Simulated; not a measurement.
# The cost of calculations on C2H8CuP

C2H8CuP has 12 atoms, and is taken here with a charge of +1 and with spin multiplicity 2. A run at the PBE0-D4/def2-TZVP level (192 basis functions) finished in 7.5 s, on 4 threads of an Arm Neoverse V1, building on an earlier run. Every run below took under ten seconds.

Neighbour distances include: Cu–P 2.20 Å, C–P 1.85 Å, Cu–H 1.53 Å, P–H 1.44 Å. Single points, run with an electronic-structure code. Settings: def2-TZVP (192 functions); unrestricted; no search from other starts; started from an earlier run. Each run used 4 threads of an Arm Neoverse V1.
- PBE-D4: 3.7 s; energy −2062.14690 hartree
- r²SCAN-D4: 8.0 s; energy −2062.57306 hartree
- PBE0-D4: 7.5 s; energy −2062.18904 hartree

No ratio to PBE-D4 is drawn for r²SCAN-D4 or PBE0-D4, because of a start from an earlier run.

The PBE0-D4 run was launched with `dft run in.yaml --threads 4 --pin off --events-out ev --progress --plain --max-ram 3916MiB`.

Each time is the wall time of a single run on a host shared with other jobs, which makes it rough. The times of the program are those of a development build of December 2026. The results hold for the settings shown, and need not be converged.
